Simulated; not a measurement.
What PBE and CCSD(T) cost for C4FeO3

C4FeO3 has 8 atoms, and is taken here as neutral and with spin multiplicity 3, which need not be its ground state. A run at the CCSD(T)/def2-TZVPP level (281 basis functions) needed 4.8 min, on one NVIDIA H100 GPU and 1 thread of an AMD EPYC 7R13 (Zen 3).

Neighbour distances: Fe–C 1.58 to 1.86 Å, C–O 1.14 Å. Single points, computed with an electronic-structure code. Settings: unrestricted.

Method   Basis                       Energy (hartree)  Correlation energy (hartree)  Wall time  Hardware                                           Notes
PBE      def2-SVP (129 functions)    −1640.67056       –                             14 s       1 thread, AMD EPYC 7R13 (Zen 3)
r²SCAN   def2-SVP (129 functions)    −1641.07370       –                             20 s       1 thread, AMD EPYC 7R13 (Zen 3)
B3LYP    def2-SVP (129 functions)    −1641.27266       –                             18 s       1 thread, AMD EPYC 7R13 (Zen 3)
PBE0     def2-SVP (129 functions)    −1640.58136       –                             19 s       1 thread, AMD EPYC 7R13 (Zen 3)
ωB97M-V  def2-SVP (129 functions)    −1641.05387       –                             64 s       1 thread, AMD EPYC 7R13 (Zen 3)
B2PLYP   def2-SVP (129 functions)    −1640.62747       –                             2.3 min    1 thread, AMD EPYC 7R13 (Zen 3)                    16 frozen orbitals
CCSD(T)  def2-TZVPP (281 functions)  −1640.10987       −1.75947                      4.8 min    1 × NVIDIA H100 + 1 thread, AMD EPYC 7R13 (Zen 3)  16 frozen orbitals

No ratio to PBE/def2-SVP is drawn for the higher levels, because of different hardware or settings or searches for a lower state. ⟨S²⟩ of the unrestricted determinant reaches 3.42, against 2.00 for a pure spin state. The T1 diagnostic reaches 0.086, so coupled cluster is less dependable here than usual.

Neighbour distances at the start: Fe–C 1.77 to 1.80 Å, C–O 1.14 to 1.15 Å. Geometry optimisation, computed with an electronic-structure code. Settings: def2-SVP (129 functions); unrestricted. PBE0 took 79 s on one NVIDIA H100 GPU and 1 thread of an AMD EPYC 7R13 (Zen 3). Result: energy −1640.58136 hartree, dipole 1.36 D.

The CCSD(T)/def2-TZVPP run was launched with:
    dft run in.yaml --threads 1 --pin off --events-out ev --progress --plain --max-ram 24576MiB --backend cuda --devices 0, --max-vram 18GiB

Times are wall-clock times, each measured once on a host shared with other jobs, which makes it rough. Other jobs may have used the GPU too. The program was a development build of December 2026, and later builds may differ in speed. Unless noted, its times include a search for a lower state from other starts. Results belong to these settings; their convergence is not shown here.
